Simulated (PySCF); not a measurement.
# C6H8ClFO at 2 levels of theory: results, times and hardware

C6H8ClFO (SMILES COC1C=C(Cl)C(F)C1) has 17 atoms, and is taken here as neutral and with spin multiplicity 1. An NMR calculation at the B3LYP/pcseg-1 level (170 basis functions) took 23 s in PySCF, on 1 thread of an Arm Neoverse V1. Every run below took under a minute.

Neighbour distances include: C–Cl 1.71 Å, C–F 1.39 Å, C–O 1.41 Å, C–C 1.33 to 1.55 Å. NMR calculations, run with PySCF 2.14.0 (with in-house routines). Settings: density fitting. Hardware for each run: 1 thread of an Arm Neoverse V1.

| Method | Basis | Mean C shielding (ppm) | Mean H shielding (ppm) | HOMO–LUMO gap (eV) | Wall time |
| --- | --- | --- | --- | --- | --- |
| revPBE | IGLO-II (259 functions) | 87.3 | 28.18 | 4.51 | 55 s |
| B3LYP | pcseg-1 (170 functions) | 92.9 | 28.02 | 6.45 | 23 s |

No ratio is drawn from the two times, since the runs differ in settings.

Times are wall-clock times, each measured once on a host shared with other jobs, which makes it rough. Results belong to these settings; their convergence is not shown here.
